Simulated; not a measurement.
# C4H5B: results and run times by method

C4H5B (SMILES BC=CC#C) has 10 atoms, and is taken here as neutral and with spin multiplicity 3, which need not be its ground state. A run at the PBE0/def2-TZVPD level (230 basis functions) took 6.0 s, on 2 threads of an Intel Xeon 6975P-C (Granite Rapids). Every run below took under ten seconds.

Neighbour distances: C–C 1.22 to 1.42 Å, B–C 1.54 Å, C–H 1.07 to 1.10 Å, B–H 1.21 Å. Single point, run with an electronic-structure code. Settings: def2-TZVPD (230 functions); unrestricted. PBE0 took 6.0 s on 2 threads of an Intel Xeon 6975P-C (Granite Rapids). Result: energy −179.89911 hartree.

Another geometry was used too. Neighbour distances: C–C 1.20 to 1.40 Å, B–C 1.53 Å, C–H 1.05 to 1.09 Å, B–H 1.17 Å. Single point, run with an electronic-structure code. Settings: def2-SVP (95 functions); unrestricted; no search from other starts. r²SCAN-D4 took 1.5 s on 2 threads of an Intel Xeon 6975P-C (Granite Rapids). Result: energy −179.81664 hartree.

The PBE0/def2-TZVPD run was launched with `dft run input.yaml --threads 2 --pin off --max-ram 5220MiB --events-out events.jsonl --progress --plain --runs-dir runs`.

Each time is the wall time of a single run on a host shared with other jobs, which makes it rough. The program was a development build of December 2026, and later builds may differ in speed. Unless noted, its times include a search for a lower state from other starts. The results hold for the settings shown, and need not be converged.
